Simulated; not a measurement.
# Timings for C2H3CuFN: PBE, PBE0 and more

C2H3CuFN has 8 atoms, and is taken here with a charge of +1 and with spin multiplicity 2. A run at the PBE0-D4/def2-TZVP level (187 basis functions) took 11 s, on 4 threads of an Arm Neoverse V1, building on an earlier run. Every run below took under a minute.

Neighbour distances: Cu–F 1.75 Å, Cu–C 1.77 Å, C–N 1.18 to 1.41 Å, C–H 1.11 Å. Single points, run with an electronic-structure code. Settings: def2-TZVP (187 functions); unrestricted; no search from other starts; started from an earlier run. Each run used 4 threads of an Arm Neoverse V1.
- PBE-D4: 17 s; energy −1872.42242 hartree
- r²SCAN-D4: 16 s; energy −1872.79121 hartree
- PBE0-D4: 11 s; energy −1872.41707 hartree

No ratio to PBE-D4 is drawn for r²SCAN-D4 or PBE0-D4, because of a start from an earlier run.

The PBE0-D4 run was launched with `dft run in.yaml --threads 4 --pin off --events-out ev --progress --plain --max-ram 3916MiB`.

Each time is the wall time of a single run on a host shared with other jobs, which makes it rough. The times of the program are those of a development build of December 2026. Results belong to these settings; their convergence is not shown here.
